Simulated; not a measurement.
# C2H4FNa at 3 levels of theory: results, times and hardware

C2H4FNa has 8 atoms, and is taken here as neutral and with spin multiplicity 1. A run at the CCSD(T)/def2-TZVP level (149 basis functions) needed 77 s, on 1 thread of an Arm Neoverse V1. Every run below took under five minutes.

Neighbour distances: Na–F 1.89 Å, Na–C 2.84 Å, C–C 1.34 Å, C–H 1.10 Å. Single points, run with an electronic-structure code. Each one ran with 1 thread of an Arm Neoverse V1.

| Method | Basis | Energy (hartree) | Correlation energy (hartree) | HOMO–LUMO gap (eV) | Dipole (D) | Wall time | Notes |
| --- | --- | --- | --- | --- | --- | --- | --- |
| PBE0 | def2-TZVPD (185 functions) | −340.54556 | – | 5.28 | 8.07 | 10 s | also forces |
| CCSD(T) | def2-TZVP (149 functions) | −340.25857 | −0.81668 | – | – | 77 s | 4 frozen orbitals |

No cost ratio is given, since the runs differ in settings.

Another geometry was used too. Neighbour distances: Na–F 1.75 Å, Na–C 2.76 to 2.83 Å, C–C 1.32 Å, C–H 1.08 Å. Single point, computed with an electronic-structure code. Settings: def2-SVP (77 functions); no search from other starts. r²SCAN-D4 took 2.1 s on 1 thread of an Arm Neoverse V1. Result: energy −340.43113 hartree.

The CCSD(T)/def2-TZVP run was launched with `dft run input.yaml --threads 1 --pin off --max-ram 2610MiB --events-out events.jsonl --progress --plain --runs-dir runs`.

Times are wall-clock times, each measured once on a host shared with other jobs, which makes it rough. The times of the program are those of a development build of December 2026. Unless noted, its times include a search for a lower state from other starts. The results hold for the settings shown, and need not be converged.
